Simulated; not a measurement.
# Li7H6 at 3 levels of theory: results, times and hardware

Li7H6 has 13 atoms, and is taken here with a charge of −1 and with spin multiplicity 3, which need not be its ground state. A run at the PBE0-D4/def2-TZVPD level (173 basis functions) needed 22 s, on 2 threads of an Arm Neoverse V2. Every run below took under a minute.

Neighbour distances: Li–Li 2.44 to 2.86 Å, Li–H 1.79 to 1.97 Å. Single points, computed with an electronic-structure code. Settings: def2-TZVPD (173 functions); unrestricted; no search from other starts. Hardware for each run: 2 threads of an Arm Neoverse V2.

| Method | Energy (hartree) | Wall time | Notes |
| --- | --- | --- | --- |
| PBE-D4 | −56.16292 | 27 s | started from an earlier run |
| r²SCAN-D4 | −56.29307 | 48 s | started from an earlier run |
| PBE0-D4 | −56.19931 | 22 s |  |

No ratio to PBE-D4 is drawn for r²SCAN-D4 or PBE0-D4, because of different settings or a start from an earlier run. The highest filled level lies above zero in at least one run, where the extra charge is then held only by the finite basis.

The PBE0-D4 run was launched with `dft run in.yaml --threads 2 --pin off --events-out ev --progress --plain --max-ram 4352MiB`.

Each time is the wall time of a single run on a shared host, where other jobs can slow it. The times of the program are those of a development build of December 2026. Results belong to these settings; their convergence is not shown here.
